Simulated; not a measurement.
How long does r²SCAN take for C3H5BN2S?

C3H5BN2S (SMILES Bc1cnn(S)c1) has 12 atoms, and is taken here as neutral and with spin multiplicity 1. A run at the r²SCAN-D4/def2-SVP level (127 basis functions) needed 2.6 s, on 2 threads of an Intel Xeon Platinum 8259CL (Cascade Lake). Every run below took under ten seconds.

Neighbour distances include: N–S 1.71 Å, N–N 1.34 Å, C–N 1.31 to 1.34 Å, C–C 1.39 to 1.42 Å. Single points, computed with an electronic-structure code. Each run used 2 threads of an Intel Xeon Platinum 8259CL (Cascade Lake).

Method     Basis                     Energy (hartree)  HOMO–LUMO gap (eV)  Wall time  Notes
r²SCAN-D4  def2-SVP (127 functions)  −649.32690        3.96                2.6 s      no search from other starts
HF         STO-3G (44 functions)     −640.10253        –                   0.38 s

No ratio is drawn from the two times, since the runs differ in settings.

The r²SCAN-D4/def2-SVP run was launched with:
    dft run input.yaml --threads 2 --pin off --max-ram 5220MiB --events-out events.jsonl --progress --plain --runs-dir runs

Times are wall-clock times, each measured once on a host shared with other jobs, which makes it rough. The times of the program are those of a development build of December 2026. Unless noted, its times include a search for a lower state from other starts. Results belong to these settings; their convergence is not shown here.
